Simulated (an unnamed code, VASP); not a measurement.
# How long does HSE06 take for Ba8Zr8SbO23?

The system is a supercell of composition Ba8Zr8SbO23 with a charge of −1 per cell. A run at the HSE06 level (40 atoms, 1×1×1 k mesh) took 19 s in the unnamed code, on one NVIDIA H100 GPU and 2 threads of an AMD EPYC 7R13 (Zen 3).

Cell: 40 atoms, edges of 8.362 Å, angles of 90°, 14.62 Å³ per atom. Single points with forces, populations and analysis of states, computed with the unnamed code. Settings: no spin polarisation.

| Method | Basis | k mesh | Gap (eV) | Largest force (eV/Å) | Wall time | Hardware | Notes |
| --- | --- | --- | --- | --- | --- | --- | --- |
| PBE | PAW, 420 eV | 1×1×1 shifted | 1.58 | 0.109 | 27 s | 2 threads, AMD EPYC 7R13 (Zen 3) | symmetry off |
| r²SCAN | PAW, 500 eV | 1×1×1 shifted | 1.88 | 0.204 | 57 s | 2 threads, AMD EPYC 7R13 (Zen 3) | symmetry off; also fields on a grid |
| HSE06 | PAW, 420 eV | 1×1×1 | 1.94 | 0.804 | 19 s | 1 × NVIDIA H100 + 2 threads, AMD EPYC 7R13 (Zen 3) |  |

No ratio to PBE is drawn for r²SCAN or HSE06, since the runs differ in hardware or settings.

The cell is the same as above. Single points with forces and stress, computed with VASP 6.6.1. Settings: no spin polarisation. Each one ran with 1 MPI rank on an AMD EPYC (Zen 5).

| Method | Basis | k mesh | Largest force (eV/Å) | Notes |
| --- | --- | --- | --- | --- |
| PBE | PAW (Ba_sv, O, Sb, Zr_sv), 520 eV | 1×1×1 shifted | 0.233 | symmetry off |
| r²SCAN | PAW (Ba_sv, O, Sb, Zr_sv), 580 eV | 1×1×1 shifted | 0.352 | symmetry off |
| HSE06 | PAW (Ba_sv, O, Sb, Zr_sv), 520 eV | 1×1×1 | 0.923 | PRECFOCK = Fast; also fields on a grid |

The HSE06 (unnamed code) run was launched with `dft run in.yaml --threads 2 --pin off --max-ram 20900MiB --runs-dir r --events-out ev --progress --plain --backend cuda --devices 0, --max-vram 18GiB`.

Times are wall-clock times, each measured once on a shared host, where other jobs can slow it. Other jobs may have used the GPU too. The unnamed code was a development build of December 2026, and later builds may differ in speed. Gaps lie between the cell's highest filled and lowest empty level on the k mesh. The 1×1×1 mesh is coarse, and a denser one would cost more. Results belong to these settings; their convergence is not shown here.
